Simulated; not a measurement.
# How long does r²SCAN take for Ti35?

The system is a supercell of composition Ti35. A run at the r²SCAN level (35 atoms, 2×2×2 k mesh) needed 3.6 s, on one NVIDIA H100 GPU and 2 threads of an AMD EPYC 7R13 (Zen 3). Every run below took under ten seconds.

Cell: 35 atoms, edges of 8.818, 8.818 and 9.297 Å, angles of 90°, 90° and 120°, 17.89 Å³ per atom. Single points with forces, run with an electronic-structure code. Settings: a 2×2×2 k mesh; no spin polarisation. Each one ran with one NVIDIA H100 GPU and 2 threads of an AMD EPYC 7R13 (Zen 3).
- LDA (plane waves to 420 eV with PAW (an earlier set)): 2.9 s; no gap, largest force 0.100 eV/Å
- PBEsol (plane waves to 420 eV with PAW (an earlier set)): 2.9 s; no gap, largest force 0.055 eV/Å
- r²SCAN (plane waves to 500 eV with PAW (an earlier set)): 3.6 s; no gap, largest force 0.070 eV/Å

No ratio to LDA is drawn for r²SCAN, since the runs differ in settings.

Each time is the wall time of a single run on a host shared with other jobs, which makes it rough. Other jobs may have used the GPU too. The program was a development build of December 2026, and later builds may differ in speed. Results belong to these settings; their convergence is not shown here.
